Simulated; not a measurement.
# What PBE and HSE06 cost for La14NO24

The system is a supercell of composition La14NO24 with a charge of +1 per cell. A run at the HSE06 level (39 atoms, 1×1×1 shifted k mesh) needed 9.3 min, on 8 threads of an Arm Neoverse V2, building on an earlier run.

Cell: 39 atoms, edges of 7.881, 7.881 and 12.376 Å, angles of 90°, 90° and 120°, 17.07 Å³ per atom. Single points with forces, computed with an electronic-structure code. Settings: a 1×1×1 shifted k mesh; spin-polarised; total moment held. Each one ran with 8 threads of an Arm Neoverse V2.
- LDA (plane waves to 420 eV with PAW (an earlier set)): 28 s; gap 0.07 eV, largest force 0.934 eV/Å, net moment 2.00 μB
- PBE (plane waves to 550 eV with PAW (an earlier set)): 38 s; gap 0.08 eV, largest force 0.028 eV/Å, net moment 2.00 μB
- r²SCAN (plane waves to 500 eV with PAW (an earlier set)): 53 s; gap 0.10 eV, largest force 0.694 eV/Å, net moment 2.00 μB
- HSE06 (plane waves to 420 eV with PAW (an earlier set); started from an earlier run; also populations, field gradients and analysis of states): 9.3 min; gap 0.50 eV, largest force 1.658 eV/Å, net moment 2.00 μB

No ratio to PBE is drawn for r²SCAN or HSE06, since the runs differ in settings. From LDA to HSE06 the gap goes from 0.07 to 0.50 eV. At one k point in this cell, the results of HSE06 may be off.

The HSE06 run was launched with `dft run input.yaml --threads 8 --pin off --max-ram 19783MiB --backend cpu --events-out ev --progress --plain --runs-dir out`.

Times are wall-clock times, each measured once on a shared host, where other jobs can slow it. The times of the program are those of a development build of December 2026. With spin, its times can include a search for a lower state. Gaps lie between the cell's highest filled and lowest empty level on the k mesh. The 1×1×1 mesh is coarse, and a denser one would cost more. Results belong to these settings; their convergence is not shown here.
